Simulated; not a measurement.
# Si3H6Cl at 2 levels of theory: results, times and hardware

Si3H6Cl (SMILES [SiH2+][SiH2][SiH2]Cl) has 10 atoms, and is taken here with a charge of +1 and with spin multiplicity 1. A run at the r²SCAN-D4/def2-SVP level (102 basis functions) took 1.6 s, on 2 threads of an Intel Xeon Platinum 8375C (Ice Lake). Every run below took under ten seconds.

Neighbour distances: Si–Cl 2.02 Å, Si–Si 2.36 to 2.38 Å, Si–H 1.46 to 1.48 Å. Single points, run with an electronic-structure code. Each one ran with 2 threads of an Intel Xeon Platinum 8375C (Ice Lake).

| Method | Basis | Energy (hartree) | HOMO–LUMO gap (eV) | Wall time | Notes |
| --- | --- | --- | --- | --- | --- |
| r²SCAN-D4 | def2-SVP (102 functions) | −1331.46440 | 2.21 | 1.6 s | no search from other starts |
| HF | STO-3G (42 functions) | −1314.74807 | – | 0.32 s |  |

No ratio is drawn from the two times, since the runs differ in settings.

The r²SCAN-D4/def2-SVP run was launched with `dft run input.yaml --threads 2 --pin off --max-ram 4350MiB --events-out events.jsonl --progress --plain --runs-dir runs`.

Times are wall-clock times, each measured once on a host shared with other jobs, which makes it rough. The times of the program are those of a development build of December 2026. Unless noted, its times include a search for a lower state from other starts. Results belong to these settings; their convergence is not shown here.
